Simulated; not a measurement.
# Pt5Sb at 7 levels of theory: results, times and hardware

Pt5Sb has 6 atoms, and is taken here with a charge of +1 and with spin multiplicity 1. A run at the MP2/def2-TZVP level (250 basis functions) finished in 1.7 min, on 4 threads of an Arm Neoverse V1, building on an earlier run. Every run below took under five minutes.

Neighbour distances: Pt–Pt 2.48 to 2.63 Å, Pt–Sb 2.52 to 3.30 Å. Single points, run with an electronic-structure code. Settings: def2-TZVP (250 functions); no search from other starts; core potential; started from an earlier run. Each run used 4 threads of an Arm Neoverse V1.

| Method | Energy (hartree) | Correlation energy (hartree) | HOMO–LUMO gap (eV) | Wall time | Notes |
| --- | --- | --- | --- | --- | --- |
| PBE-D4 | −837.16618 | – | – | 12 s | also forces |
| r²SCAN-D4 | −837.25522 | – | 0.09 | 20 s |  |
| LC-ωPBE | −836.87803 | – | 6.21 | 21 s |  |
| PBE0-D4 | −836.84811 | – | 1.82 | 17 s |  |
| r²SCANh-D4 | −837.09265 | – | 0.82 | 32 s |  |
| B2PLYP | −835.73987 | – | – | 27 s | 4 frozen orbitals |
| MP2 | −833.86028 | −2.71025 | – | 1.7 min | 4 frozen orbitals |

No ratio to PBE-D4 is drawn for the higher levels, since the runs differ in settings.

The MP2 run was launched with `dft run in.yaml --threads 4 --pin off --events-out ev --progress --plain --max-ram 4787MiB`.

Times are wall-clock times, each measured once on a shared host, where other jobs can slow it. The program was a development build of December 2026, and later builds may differ in speed. Results belong to these settings; their convergence is not shown here.
